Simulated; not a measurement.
# What r²SCAN and CCSD(T) cost for C4H5FO3

C4H5FO3 (SMILES CC1OC(=O)OC1F) has 13 atoms, and is taken here as neutral and with spin multiplicity 1. A run at the CCSD(T)/def2-SVP level (137 basis functions) finished in 32 s, on 4 threads of an Arm Neoverse V1. Every run below took under a minute.

Neighbour distances: C–F 1.37 Å, C–O 1.19 to 1.44 Å, C–C 1.51 to 1.53 Å, C–H 1.10 Å. Single points, run with an electronic-structure code. Hardware for each run: 4 threads of an Arm Neoverse V1.
- PBE0 (def2-SVPD, 212 functions; also forces): 5.4 s; energy −480.13675 hartree, HOMO–LUMO gap 9.39 eV, dipole 5.25 D
- MP2 (def2-TZVPP, 318 functions; 8 frozen orbitals): 7.5 s; energy −480.21677 hartree, correlation energy −1.58256 hartree
- CCSD(T) (def2-SVP, 137 functions; 8 frozen orbitals): 32 s; energy −479.39195 hartree, correlation energy −1.33119 hartree

No ratio to PBE0/def2-SVPD is drawn for MP2/def2-TZVPP or CCSD(T)/def2-SVP, since the runs differ in settings.

Another geometry was used too. Neighbour distances: C–F 1.37 Å, C–O 1.18 to 1.42 Å, C–C 1.52 to 1.54 Å, C–H 1.09 to 1.10 Å. Single point, run with an electronic-structure code. Settings: def2-SVP (137 functions); no search from other starts. r²SCAN-D4 took 3.3 s on 2 threads of an Arm Neoverse V1. Result: energy −480.36898 hartree, HOMO–LUMO gap 7.50 eV.

The CCSD(T)/def2-SVP run was launched with `dft run input.yaml --threads 4 --pin off --max-ram 7830MiB --events-out events.jsonl --progress --plain --runs-dir runs`.

Times are wall-clock times, each measured once on a shared host, where other jobs can slow it. The program was a development build of December 2026, and later builds may differ in speed. Unless noted, its times include a search for a lower state from other starts. The results hold for the settings shown, and need not be converged.
